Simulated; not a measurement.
Timings for C4H8O2S: PBE, CCSD(T) and more

C4H8O2S has 15 atoms, and is taken here with a charge of +1 and with spin multiplicity 2. A run at the CCSD(T)/def2-TZVPP level (340 basis functions) finished in 2.8 min, on one NVIDIA H100 GPU and 2 threads of an AMD EPYC 7R13 (Zen 3). Every run below took under five minutes.

Neighbour distances: S–O 1.44 Å, C–S 1.77 to 1.79 Å, C–C 1.33 to 1.49 Å, C–H 1.08 to 1.10 Å. Single points, computed with an electronic-structure code. Settings: unrestricted. Each one ran with one NVIDIA H100 GPU and 2 threads of an AMD EPYC 7R13 (Zen 3).

Method     Basis                       Energy (hartree)  Correlation energy (hartree)  Wall time  Notes
PBE-D4     def2-TZVPP (340 functions)  −705.11594        –                             12 s
r²SCAN-D4  def2-TZVPP (340 functions)  −705.45044        –                             12 s
B3LYP-D4   def2-TZVPP (340 functions)  −705.66534        –                             12 s
PBE0-D4    def2-TZVPP (340 functions)  −705.14741        –                             12 s
ωB97M-V    def2-TZVPP (340 functions)  −705.46929        –                             20 s
B2PLYP     def2-TZVPP (340 functions)  −705.24954        –                             16 s       11 frozen orbitals
MP2        def2-QZVPP (652 functions)  −704.54344        −1.37541                      21 s       11 frozen orbitals
CCSD(T)    def2-TZVPP (340 functions)  −704.53203        −1.39196                      2.8 min    11 frozen orbitals

No ratio to PBE-D4/def2-TZVPP is drawn for the higher levels, because of different settings or searches for a lower state. The T1 diagnostic reaches 0.051, so coupled cluster is less dependable here than usual. A busy host probably lengthened the runs of B3LYP-D4/def2-TZVPP and PBE0-D4/def2-TZVPP.

The CCSD(T)/def2-TZVPP run was launched with:
    dft run in.yaml --threads 2 --pin off --events-out ev --progress --plain --max-ram 32768MiB --backend cuda --devices 0, --max-vram 18GiB

Each time is the wall time of a single run on a host shared with other jobs, which makes it rough. Other jobs may have used the GPU too. The times of the program are those of a development build of December 2026. Unless noted, its times include a search for a lower state from other starts. The results hold for the settings shown, and need not be converged.
